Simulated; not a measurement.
# How long does PBE0 take for C10H22?

C10H22 (SMILES CCCCCCCCCC) has 32 atoms, and is taken here as neutral and with spin multiplicity 3, which need not be its ground state. A run at the PBE0-D4/def2-TZVP level (442 basis functions) needed 4.3 min, on 4 threads of an Arm Neoverse V1.

Neighbour distances: C–C 1.53 Å, C–H 1.11 Å. Single points, computed with an electronic-structure code. Settings: def2-TZVP (442 functions); unrestricted; no search from other starts. Hardware for each run: 4 threads of an Arm Neoverse V1.

| Method | Energy (hartree) | Wall time | Notes |
| --- | --- | --- | --- |
| PBE-D4 | −393.63259 | 66 s | started from an earlier run |
| PBE0-D4 | −393.67742 | 4.3 min |  |

No cost ratio is given, since the runs differ in settings.

The PBE0-D4 run was launched with `dft run in.yaml --threads 4 --pin off --events-out ev --progress --plain --max-ram 9574MiB`.

Each time is the wall time of a single run on a host shared with other jobs, which makes it rough. The program was a development build of December 2026, and later builds may differ in speed. Results belong to these settings; their convergence is not shown here.
